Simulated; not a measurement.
# Timings for C2H5BeF: r²SCAN and PBE0

C2H5BeF (SMILES C[CH2][Be][F]) has 9 atoms, and is taken here as neutral and with spin multiplicity 3, which need not be its ground state. A run at the PBE0/def2-TZVPD level (181 basis functions) needed 23 s, on 1 thread of an Arm Neoverse V1. Every run below took under a minute.

Neighbour distances: Be–F 1.39 Å, C–C 1.54 Å, Be–C 1.68 Å, C–H 1.10 to 1.11 Å. Single point, computed with an electronic-structure code. Settings: def2-TZVPD (181 functions); unrestricted. PBE0 took 23 s on 1 thread of an Arm Neoverse V1. Result: energy −193.50943 hartree.

Another geometry was used too. Neighbour distances: Be–F 1.38 Å, C–C 1.54 Å, Be–C 1.73 Å, C–H 1.09 Å. Single point, computed with an electronic-structure code. Settings: def2-SVP (76 functions); unrestricted; no search from other starts. r²SCAN-D4 took 4.8 s on 1 thread of an Arm Neoverse V1. Result: energy −193.38587 hartree.

The PBE0/def2-TZVPD run was launched with `dft run input.yaml --threads 1 --pin off --max-ram 2610MiB --events-out events.jsonl --progress --plain --runs-dir runs`.

Each time is the wall time of a single run on a shared host, where other jobs can slow it. The program was a development build of December 2026, and later builds may differ in speed. Unless noted, its times include a search for a lower state from other starts. The results hold for the settings shown, and need not be converged.
